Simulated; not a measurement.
# C5H8Si at 2 levels of theory: results, times and hardware

C5H8Si (SMILES C#CC(=C)C[SiH3]) has 14 atoms, and is taken here as neutral and with spin multiplicity 1. A run at the r²SCAN-D4/def2-SVP level (128 basis functions) finished in 3.3 s, on 2 threads of an Intel Xeon at 2.7 GHz. Every run below took under ten seconds.

Neighbour distances: Si–C 1.91 Å, C–C 1.20 to 1.49 Å, Si–H 1.46 Å, C–H 1.05 to 1.09 Å. Single points, computed with an electronic-structure code. Hardware for each run: 2 threads of an Intel Xeon at 2.7 GHz.
- r²SCAN-D4 (def2-SVP, 128 functions; no search from other starts): 3.3 s; energy −484.35350 hartree
- HF (STO-3G, 42 functions): 0.55 s; energy −477.16655 hartree

No ratio is drawn from the two times, since the runs differ in settings.

The r²SCAN-D4/def2-SVP run was launched with `dft run input.yaml --threads 2 --pin off --max-ram 4350MiB --events-out events.jsonl --progress --plain --runs-dir runs`.

Each time is the wall time of a single run on a shared host, where other jobs can slow it. The program was a development build of December 2026, and later builds may differ in speed. Unless noted, its times include a search for a lower state from other starts. The results hold for the settings shown, and need not be converged.
